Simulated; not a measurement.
# Cr2F6: results and run times by method

Cr2F6 has 8 atoms, and is taken here as neutral and with spin multiplicity 1. A run at the MP2/def2-TZVP level (276 basis functions) finished in 79 s, on 4 threads of an Arm Neoverse V2, building on an earlier run. Every run below took under five minutes.

Neighbour distances: Cr–Cr 2.88 Å, Cr–F 1.70 to 1.90 Å. Single points, computed with an electronic-structure code. Settings: no search from other starts. Each one ran with 4 threads of an Arm Neoverse V2.

| Method | Basis | Energy (hartree) | Correlation energy (hartree) | HOMO–LUMO gap (eV) | Wall time | Notes |
| --- | --- | --- | --- | --- | --- | --- |
| PBE-D4 | def2-TZVP (276 functions) | −2687.48852 | – | 0.28 | 4.5 s | started from an earlier run; also forces |
| r²SCAN-D4 | def2-TZVP (276 functions) | −2688.18093 | – | 0.29 | 10 s | started from an earlier run |
| HF | STO-3G (66 functions) | −2652.95542 | – | 5.30 | 1.4 s |  |
| PBE0-D4 | def2-TZVP (276 functions) | −2687.40080 | – | 1.47 | 10 s | started from an earlier run |
| r²SCAN0-D4 | def2-TZVP (276 functions) | −2687.93830 | – | 1.48 | 38 s | started from an earlier run |
| ωB97X-V | def2-TZVP (276 functions) | −2687.89405 | – | 4.90 | 57 s | started from an earlier run |
| MP2 | def2-TZVP (276 functions) | −2686.06852 | −2.68207 | – | 79 s | 16 frozen orbitals; started from an earlier run |

No ratio to PBE-D4/def2-TZVP is drawn for the higher levels, since the runs differ in settings.

The MP2/def2-TZVP run was launched with `dft run in.yaml --threads 4 --pin off --events-out ev --progress --plain --max-ram 4787MiB`.

Each time is the wall time of a single run on a host shared with other jobs, which makes it rough. The program was a development build of December 2026, and later builds may differ in speed. Results belong to these settings; their convergence is not shown here.
